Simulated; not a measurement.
Timings for Ir3: PBE, RPA@PBE and more

Ir3 has 3 atoms, and is taken here with a charge of −1 and with spin multiplicity 1. A run at the RPA@PBE/def2-TZVPD level (129 basis functions) needed 9.5 s, on 4 threads of an Arm Neoverse V2, building on an earlier run. Every run below took under a minute.

Neighbour distances: Ir–Ir 2.36 Å. Single points, run with an electronic-structure code. Settings: def2-TZVPD (129 functions); core potential; started from an earlier run. Each run used 4 threads of an Arm Neoverse V2.

Method        Energy (hartree)  Correlation energy (hartree)  HOMO–LUMO gap (eV)  Wall time  Notes
BLYP-D4       −313.01904        –                             0.12                1.5 s      no search from other starts
PBE-D4        −313.18541        –                             0.09                1.3 s      no search from other starts
r²SCAN-D4     −313.14725        –                             0.27                3.0 s      no search from other starts
HF            −310.12865        –                             4.61                3.3 s      no search from other starts
CAM-B3LYP-D4  −312.77295        –                             3.98                6.0 s      no search from other starts
PBE0-D4       −312.94102        –                             1.97                3.8 s
ωB97M-V       −312.63178        –                             5.42                30 s       no search from other starts
RPA@PBE       −311.98673        −1.94642                      –                   9.5 s      no frozen orbitals; no search from other starts

No ratio to PBE-D4 is drawn for the higher levels, because of different settings or a start from an earlier run. The highest filled level lies above zero in at least one run, where the extra charge is then held only by the finite basis.

The RPA@PBE run was launched with:
    dft run in.yaml --threads 4 --pin off --events-out ev --progress --plain --max-ram 3916MiB

Times are wall-clock times, each measured once on a host shared with other jobs, which makes it rough. The times of the program are those of a development build of December 2026. Unless noted, its times include a search for a lower state from other starts. Results belong to these settings; their convergence is not shown here.
